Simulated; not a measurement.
# The cost of calculations on C2H9B2Ga

C2H9B2Ga (SMILES B[CH](B)[GaH][CH3]) has 14 atoms, and is taken here as neutral and with spin multiplicity 1. A run at the CCSD(T)/def2-SVP level (133 basis functions) needed 10 s, on 2 threads of an Intel Xeon 6975P-C (Granite Rapids).

Neighbour distances include: Ga–C 1.97 to 2.04 Å, B–C 1.53 Å, Ga–H 1.58 Å, C–H 1.10 Å. Single points, computed with an electronic-structure code. Each run used 2 threads of an Intel Xeon 6975P-C (Granite Rapids).

| Method | Basis | Energy (hartree) | Correlation energy (hartree) | Wall time | Notes |
| --- | --- | --- | --- | --- | --- |
| MP2 | def2-TZVPP (298 functions) | −2054.40976 | −0.79487 | 6.9 s | 13 frozen orbitals |
| CCSD(T) | def2-SVP (133 functions) | −2053.97880 | −0.75383 | 10 s | 13 frozen orbitals |

No cost ratio is given, since the runs differ in settings.

Another geometry was used too. Neighbour distances include: Ga–C 2.03 to 2.08 Å, B–C 1.54 Å, Ga–H 1.61 Å, C–H 1.09 to 1.10 Å. Single point, computed with an electronic-structure code. Settings: def2-SVP (133 functions); no search from other starts. r²SCAN-D4 took 2.1 s on 2 threads of an Intel Xeon 6975P-C (Granite Rapids). Result: energy −2055.70105 hartree, HOMO–LUMO gap 4.36 eV.

The CCSD(T)/def2-SVP run was launched with `dft run input.yaml --threads 2 --pin off --max-ram 5220MiB --events-out events.jsonl --progress --plain --runs-dir runs`.

Times are wall-clock times, each measured once on a host shared with other jobs, which makes it rough. The times of the program are those of a development build of December 2026. Unless noted, its times include a search for a lower state from other starts. Results belong to these settings; their convergence is not shown here.
